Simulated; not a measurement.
# CrS2Cl2: results and run times by method

CrS2Cl2 has 5 atoms, and is taken here with a charge of +1 and with spin multiplicity 2. A run at the PBE0-D4/def2-TZVP level (193 basis functions) needed 12 s, on 4 threads of an Arm Neoverse V1, building on an earlier run. Every run below took under a minute.

Neighbour distances: Cr–Cl 2.11 Å, Cr–S 1.97 Å. Single points, computed with an electronic-structure code. Settings: def2-TZVP (193 functions); unrestricted; no search from other starts; started from an earlier run. Each run used 4 threads of an Arm Neoverse V1.

| Method | Energy (hartree) | Wall time |
| --- | --- | --- |
| PBE-D4 | −2760.21529 | 6.0 s |
| r²SCAN-D4 | −2760.98041 | 15 s |
| PBE0-D4 | −2760.26604 | 12 s |

No ratio to PBE-D4 is drawn for r²SCAN-D4 or PBE0-D4, because of a start from an earlier run. ⟨S²⟩ of the unrestricted determinant reaches 1.30, against 0.75 for a pure spin state.

The PBE0-D4 run was launched with `dft run in.yaml --threads 4 --pin off --events-out ev --progress --plain --max-ram 3916MiB`.

Each time is the wall time of a single run on a shared host, where other jobs can slow it. The times of the program are those of a development build of December 2026. The results hold for the settings shown, and need not be converged.
